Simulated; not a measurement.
# Timings for C3H11NSn: PBE, RPA@HF and more

C3H11NSn has 16 atoms, and is taken here with a charge of −1 and with spin multiplicity 2. A run at the RPA@HF/def2-TZVPD level (303 basis functions) finished in 2.5 min, on 4 threads of an Arm Neoverse V2. Every run below took under five minutes.

Neighbour distances include: Sn–N 2.05 Å, C–N 1.45 Å, C–C 1.53 Å, Sn–H 1.71 to 1.73 Å. Single points, computed with an electronic-structure code. Settings: unrestricted; no search from other starts; core potential. Each one ran with 4 threads of an Intel Xeon at 2.5 GHz.
- PBE-D4 (def2-TZVPD, 303 functions; started from an earlier run): 23 s; energy −389.75615 hartree
- B3LYP-D4 (def2-SVP, 137 functions): 9.5 s; energy −389.84530 hartree
- PBE0-D4 (def2-TZVPD, 303 functions): 69 s; energy −389.78728 hartree
- r²SCANh-D4 (def2-TZVPD, 303 functions; started from an earlier run): 89 s; energy −389.94007 hartree

No ratio to PBE-D4/def2-TZVPD is drawn for B3LYP-D4/def2-SVP, PBE0-D4/def2-TZVPD or r²SCANh-D4/def2-TZVPD, because of different settings or a start from an earlier run. The highest filled level lies above zero in at least one run, where the extra charge is then held only by the finite basis.

Another geometry was used too. Neighbour distances include: Sn–N 2.04 Å, C–N 1.45 Å, C–C 1.51 Å, Sn–H 1.70 to 1.72 Å. Single point, computed with an electronic-structure code. Settings: def2-TZVPD (303 functions); restricted open-shell; core potential. RPA@HF (8 frozen orbitals) took 2.5 min on 4 threads of an Arm Neoverse V2. Result: energy −389.03747 hartree, correlation energy −1.25970 hartree.

The RPA@HF/def2-TZVPD run was launched with `dft run in.yaml --threads 4 --pin off --events-out ev --progress --plain --max-ram 11315MiB`.

Each time is the wall time of a single run on a shared host, where other jobs can slow it. The times of the program are those of a development build of December 2026. Unless noted, its times include a search for a lower state from other starts. The results hold for the settings shown, and need not be converged.
